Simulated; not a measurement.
BGeH5S: results and run times by method

BGeH5S (SMILES [BH2][GeH2][SH]) has 8 atoms, and is taken here as neutral and with spin multiplicity 1. A run at the r²SCAN-D4/def2-SVP level (89 basis functions) took 0.69 s, on 2 threads of an Intel Xeon 6975P-C (Granite Rapids).

Neighbour distances include: Ge–S 2.23 Å, B–Ge 2.01 Å, Ge–H 1.52 Å, S–H 1.33 Å. Single points, run with an electronic-structure code. Each one ran with 2 threads of an Intel Xeon 6975P-C (Granite Rapids).

Method     Basis                    Energy (hartree)  HOMO–LUMO gap (eV)  Wall time  Notes
r²SCAN-D4  def2-SVP (89 functions)  −2502.56276       2.52                0.69 s     no search from other starts
HF         STO-3G (37 functions)    −2472.21485       –                   0.14 s

No cost ratio is given, since the runs differ in settings.

The r²SCAN-D4/def2-SVP run was launched with:
    dft run input.yaml --threads 2 --pin off --max-ram 4350MiB --events-out events.jsonl --progress --plain --runs-dir runs

Each time is the wall time of a single run on a host shared with other jobs, which makes it rough. The times of the program are those of a development build of December 2026. Unless noted, its times include a search for a lower state from other starts. Results belong to these settings; their convergence is not shown here.
